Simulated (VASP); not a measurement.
# Timings for Zn2BF: PBE and r²SCAN

The system is a crystal of composition Zn2BF. A run at the r²SCAN level (8 atoms, 8×8×6 k mesh) took 36 min in VASP, with 1 MPI rank on an AMD EPYC (Zen 5).

Cell: 8 atoms, space group Cmcm, edges of 4.942, 4.942 and 6.820 Å, angles of 90°, 90° and 130.2°, 15.90 Å³ per atom. Single points with forces and stress, run with VASP 6.6.1. Settings: an 8×8×6 k mesh; no spin polarisation.

| Method | Basis | Gap (eV) | Pressure (GPa) | Largest force (eV/Å) | Wall time | Hardware |
| --- | --- | --- | --- | --- | --- | --- |
| PBE | PAW (B, F, Zn), 600 eV | none | 0.2 | 0.206 | 9.2 min | 1 MPI rank, Intel Xeon |
| r²SCAN | PAW (B, F, Zn), 660 eV | none | −2.5 | 0.137 | 36 min | 1 MPI rank, AMD EPYC (Zen 5) |

No cost ratio is given, since the runs differ in hardware and settings. The time of r²SCAN includes a first step with PBE, which took 9.7 min.

Each step of the r²SCAN run was launched with `mpirun -np 1 vasp_std > vasp.out`.

Each time is the wall time of a single run on a host shared with other jobs, which makes it rough. Results belong to these settings; their convergence is not shown here.
